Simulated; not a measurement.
# C2Ca at 3 levels of theory: results, times and hardware

C2Ca has 3 atoms, and is taken here as neutral and with spin multiplicity 1. A geometry optimisation at the PBE0-D4/def2-TZVPP level (98 basis functions) finished in 8.2 s, on 2 threads of an Intel Xeon Platinum 8375C (Ice Lake). Every run below took under a minute.

Neighbour distances at the start: Ca–C 2.11 Å, C–C 1.28 Å. Geometry optimisations, run with an electronic-structure code.
- LDA (def2-SVP, 52 functions): 11 s on 1 thread of an Intel Xeon at 2.5 GHz (Skylake/Cascade Lake); energy −750.92998 hartree, dipole 10.96 D
- HF (def2-SVP, 52 functions): 9.4 s on 1 thread of an Intel Xeon at 2.5 GHz (Skylake/Cascade Lake); energy −752.16186 hartree, dipole 16.61 D
- PBE0-D4 (def2-TZVPP, 98 functions): 8.2 s on 2 threads of an Intel Xeon Platinum 8375C (Ice Lake); energy −753.37540 hartree, dipole 13.91 D

No ratio to LDA/def2-SVP is drawn for PBE0-D4/def2-TZVPP, since the runs differ in hardware and settings.

The PBE0-D4/def2-TZVPP run was launched with `dft run input.yaml --threads 2 --pin off --max-ram 5120MiB --backend cpu --events-out ev --progress --plain --runs-dir out`.

Times are wall-clock times, each measured once on a host shared with other jobs, which makes it rough. The program was a development build of December 2026, and later builds may differ in speed. Unless noted, its times include a search for a lower state from other starts. Results belong to these settings; their convergence is not shown here.
